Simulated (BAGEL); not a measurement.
# CH4AlBF2 at 3 levels of theory: results, times and hardware

CH4AlBF2 (SMILES FB(F)[CH2][AlH2]) has 9 atoms, and is taken here as neutral and with spin multiplicity 1. A run at the B3LYP/cc-pVDZ level (94 basis functions) finished in 11 s in BAGEL, on 1 thread of an Intel Xeon 6975P-C (Granite Rapids). Every run below took under a minute.

Neighbour distances include: Al–C 2.01 Å, B–F 1.32 to 1.33 Å, B–C 1.55 Å, Al–H 1.54 Å. Single points, run with BAGEL 1.2.2. Settings: cc-pVDZ (94 functions); density fitting with qzvpp-jkfit. Each run used 1 thread of an Intel Xeon 6975P-C (Granite Rapids).
- HF: 1.4 s; energy −505.81473 hartree, HOMO–LUMO gap 12.47 eV, dipole 2.43 D
- B3LYP: 11 s; energy −507.62843 hartree, HOMO–LUMO gap 6.24 eV, dipole 2.09 D
- PBE0: 10 s; energy −507.21213 hartree, HOMO–LUMO gap 6.71 eV, dipole 2.13 D

No ratio to HF is drawn for B3LYP or PBE0, because of a very short run.

The B3LYP run was launched with `BAGEL_NUM_THREADS=1 BAGEL input.json > input.out`.

Times are wall-clock times, each measured once on a host shared with other jobs, which makes it rough. Results belong to these settings; their convergence is not shown here.
